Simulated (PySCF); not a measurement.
# C7H12F at 2 levels of theory: results, times and hardware

C7H12F (SMILES CC=C[C+](C)C(C)F) has 20 atoms, and is taken here with a charge of +1 and with spin multiplicity 1. A TDDFT calculation at the PBE0/def2-SVPD level (259 basis functions) took 51 s in PySCF, on 1 thread of an Arm Neoverse V1. Every run below took under five minutes.

Neighbour distances: C–F 1.37 Å, C–C 1.38 to 1.54 Å, C–H 1.08 to 1.10 Å. TDDFT calculations with polarisability, run with PySCF 2.14.0 (with in-house routines). Settings: density fitting. Each one ran with 1 thread of an Arm Neoverse V1.

| Method | Basis | Lowest singlet excitation (eV) | HOMO–LUMO gap (eV) | Wall time | Notes |
| --- | --- | --- | --- | --- | --- |
| B97-D | ANO-RCC-VDZP (172 functions) | 3.64 | 3.24 | 2.0 min | 1 singlet and 5 triplets |
| PBE0 | def2-SVPD (259 functions) | 4.37 | 5.13 | 51 s | 6 singlets and 2 triplets |

No ratio is drawn from the two times, since the runs differ in settings.

Each time is the wall time of a single run on a shared host, where other jobs can slow it. Results belong to these settings; their convergence is not shown here.
